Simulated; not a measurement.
What MP2 and CCSD(T) cost for GaSiNCl2

GaSiNCl2 has 5 atoms, and is taken here as neutral and with spin multiplicity 1. A run at the CCSD(T)/def2-SVP level (100 basis functions) took 12 s, on 1 thread of an Intel Xeon Platinum 8488C (Sapphire Rapids). Every run below took under a minute.

Neighbour distances: Ga–Cl 2.11 Å, Ga–N 1.71 Å, Si–Cl 2.14 Å, Si–N 1.72 Å. Single points, computed with an electronic-structure code. Each run used 1 thread of an Intel Xeon Platinum 8488C (Sapphire Rapids).

Method   Basis                       Energy (hartree)  Correlation energy (hartree)  Wall time  Notes
MP2      def2-TZVPP (205 functions)  −3186.64214       −0.89464                      9.9 s      25 frozen orbitals
CCSD(T)  def2-SVP (100 functions)    −3185.76826       −0.76002                      12 s       25 frozen orbitals

No ratio is drawn from the two times, since the runs differ in settings.

The CCSD(T)/def2-SVP run was launched with:
    dft run input.yaml --threads 1 --pin off --max-ram 2610MiB --events-out events.jsonl --progress --plain --runs-dir runs

Each time is the wall time of a single run on a shared host, where other jobs can slow it. The program was a development build of December 2026, and later builds may differ in speed. Unless noted, its times include a search for a lower state from other starts. Results belong to these settings; their convergence is not shown here.
